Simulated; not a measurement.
How long does PBE0 take for C2H8Si?

C2H8Si has 11 atoms, and is taken here with a charge of −1 and with spin multiplicity 2. A run at the PBE0-D4/def2-TZVPD level (189 basis functions) took 8.0 s, on 4 threads of an Arm Neoverse V1, building on an earlier run. Every run below took under a minute.

Neighbour distances: Si–C 1.88 Å, Si–H 1.50 Å, C–H 1.10 Å. Single points, computed with an electronic-structure code. Settings: def2-TZVPD (189 functions); unrestricted; no search from other starts; started from an earlier run. Each run used 4 threads of an Arm Neoverse V1.

Method     Energy (hartree)  Wall time
PBE-D4     −370.25833        6.5 s
r²SCAN-D4  −370.44278        13 s
PBE0-D4    −370.30221        8.0 s

No ratio to PBE-D4 is drawn for r²SCAN-D4 or PBE0-D4, because of a start from an earlier run. The highest filled level lies above zero in at least one run, where the extra charge is then held only by the finite basis.

The PBE0-D4 run was launched with:
    dft run in.yaml --threads 4 --pin off --events-out ev --progress --plain --max-ram 3916MiB

Times are wall-clock times, each measured once on a shared host, where other jobs can slow it. The times of the program are those of a development build of December 2026. The results hold for the settings shown, and need not be converged.
